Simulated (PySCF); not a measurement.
# GaClF at 6 levels of theory: results, times and hardware

GaClF has 3 atoms, and is taken here with a charge of +1 and with spin multiplicity 1. A run at the HSE06/def2-TZVP level (116 basis functions) finished in 6.7 s in PySCF, on 1 thread of an Intel Xeon Platinum 8259CL (Cascade Lake). Every run below took under ten seconds.

Neighbour distances: Ga–F 2.24 Å, Cl–F 1.69 Å. Single points, run with PySCF 2.14.0 (with in-house routines). Settings: def2-TZVP (116 functions); density fitting. Hardware for each run: 1 thread of an Intel Xeon Platinum 8259CL (Cascade Lake).
- LDA: 5.1 s; energy −2479.48971 hartree, HOMO–LUMO gap 2.41 eV
- OPBE: 5.8 s; energy −2485.07980 hartree, HOMO–LUMO gap 2.63 eV
- r²SCAN-D3(BJ): 6.9 s; energy −2484.52290 hartree, HOMO–LUMO gap 3.03 eV
- B97-2: 2.6 s; energy −2485.11659 hartree, HOMO–LUMO gap 4.96 eV
- HSE06: 6.7 s; energy −2484.14132 hartree, HOMO–LUMO gap 4.53 eV
- PBE0-D3(BJ): 2.6 s; energy −2484.11635 hartree, HOMO–LUMO gap 5.34 eV

With matching settings and hardware, HSE06 took about 1.3 times as long as LDA. No ratio to LDA is drawn for r²SCAN-D3(BJ), B97-2 or PBE0-D3(BJ), because of different settings or a very short run.

Each time is the wall time of a single run on a host shared with other jobs, which makes it rough. The results hold for the settings shown, and need not be converged.
